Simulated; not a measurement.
What PBE and PBE0 cost for Si4H6

Si4H6 has 10 atoms, and is taken here as neutral and with spin multiplicity 3, which need not be its ground state. A run at the PBE0-D4/def2-TZVP level (184 basis functions) took 4.3 s, on 4 threads of an Arm Neoverse V2. Every run below took under ten seconds.

Neighbour distances: Si–Si 2.17 to 2.38 Å, Si–H 1.50 to 1.51 Å. Single points, computed with an electronic-structure code. Settings: def2-TZVP (184 functions); unrestricted; no search from other starts. Each one ran with 4 threads of an Arm Neoverse V2.

Method     Energy (hartree)  Wall time  Notes
PBE-D4     −1160.90758       3.0 s      started from an earlier run
r²SCAN-D4  −1161.39539       7.5 s      started from an earlier run
PBE0-D4    −1161.02138       4.3 s

No ratio to PBE-D4 is drawn for r²SCAN-D4 or PBE0-D4, because of different settings or a start from an earlier run.

The PBE0-D4 run was launched with:
    dft run in.yaml --threads 4 --pin off --events-out ev --progress --plain --max-ram 3916MiB

Each time is the wall time of a single run on a shared host, where other jobs can slow it. The program was a development build of December 2026, and later builds may differ in speed. Results belong to these settings; their convergence is not shown here.
